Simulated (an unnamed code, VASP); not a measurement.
# NaTlO2 at 2 levels of theory: results, times and hardware

The system is a crystal of composition NaTlO2. A run at the HSE06 level (4 atoms, 6×6×6 k mesh) took 72 s in the unnamed code, on one NVIDIA H100 GPU and 2 threads of an AMD EPYC 7R13 (Zen 3).

Cell: 4 atoms, space group R-3m, edges of 5.807 Å, angles of 33.7°, 13.43 Å³ per atom. Single point with forces, stress and bands on a path, computed with the unnamed code. Settings: plane waves to 420 eV with PAW; a 6×6×6 k mesh; no spin polarisation. HSE06 took 72 s on one NVIDIA H100 GPU and 2 threads of an AMD EPYC 7R13 (Zen 3). Result: gap 1.84 eV, pressure −1.6 GPa, largest force 0.337 eV/Å.

Another cell: 4 atoms, space group R-3m, edges of 5.792 Å, angles of 33.8°, 13.40 Å³ per atom. Single point with forces and stress, computed with VASP 6.6.1. Settings: plane waves to 660 eV with PAW (Na_pv, O, Tl_d); an 8×8×8 k mesh; no spin polarisation; r²SCAN with 1 MPI rank on an Intel Xeon 6975P-C (Granite Rapids). Result: gap 1.05 eV, pressure 0.0 GPa.

Each step of the r²SCAN run was launched with `mpirun -np 1 vasp_std > vasp.out`.

Times are wall-clock times, each measured once on a shared host, where other jobs can slow it. Other jobs may have used the GPU too. The unnamed code was a development build of December 2026, and later builds may differ in speed. Gaps are read on the k mesh, which can miss the band edges. Results belong to these settings; their convergence is not shown here.
